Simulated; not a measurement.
# The cost of calculations on CuH4O2Cl2

CuH4O2Cl2 has 9 atoms, and is taken here with a charge of −1 and with spin multiplicity 3, which need not be its ground state. A run at the PBE0-D4/def2-TZVPD level (256 basis functions) took 18 s, on 4 threads of an Arm Neoverse V1.

Neighbour distances: Cu–Cl 2.23 Å, Cu–O 2.09 Å, O–H 0.98 to 1.00 Å. Single points, computed with an electronic-structure code. Settings: def2-TZVPD (256 functions); unrestricted; no search from other starts. Each run used 4 threads of an Arm Neoverse V1.

| Method | Energy (hartree) | Wall time | Notes |
| --- | --- | --- | --- |
| PBE-D4 | −2713.22330 | 7.5 s | started from an earlier run |
| HF | −2710.20504 | 24 s | started from an earlier run |
| PBE0-D4 | −2713.28348 | 18 s |  |

No ratio to PBE-D4 is drawn for PBE0-D4, since the runs differ in settings. The highest filled level lies above zero in at least one run, where the extra charge is then held only by the finite basis.

The PBE0-D4 run was launched with `dft run in.yaml --threads 4 --pin off --events-out ev --progress --plain --max-ram 4787MiB`.

Times are wall-clock times, each measured once on a host shared with other jobs, which makes it rough. The times of the program are those of a development build of December 2026. Results belong to these settings; their convergence is not shown here.
